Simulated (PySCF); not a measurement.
# What B97-2 and PBE0 cost for C6H12AsP

C6H12AsP (SMILES C[As](C)P1CC=CC1) has 20 atoms, and is taken here as neutral and with spin multiplicity 1. An NMR calculation at the PBE0/pcSseg-1 level (227 basis functions) needed 52 s in PySCF, on 1 thread of an Intel Xeon Platinum 8488C (Sapphire Rapids). Every run below took under a minute.

Neighbour distances include: As–P 2.34 Å, C–As 1.97 Å, C–P 1.88 Å, C–C 1.34 to 1.50 Å. NMR calculations, run with PySCF 2.14.0 (with in-house routines). Settings: pcSseg-1 (227 functions); density fitting. Hardware for each run: 1 thread of an Intel Xeon Platinum 8488C (Sapphire Rapids).
- B97-2: 46 s; mean C shielding 122.2 ppm, mean H shielding 29.09 ppm, HOMO–LUMO gap 5.88 eV
- PBE0 (continuum solvent, cyclohexane): 52 s; mean C shielding 122.1 ppm, mean H shielding 28.93 ppm, HOMO–LUMO gap 6.14 eV

No ratio is drawn from the two times, since the runs differ in settings.

Times are wall-clock times, each measured once on a host shared with other jobs, which makes it rough. The results hold for the settings shown, and need not be converged.
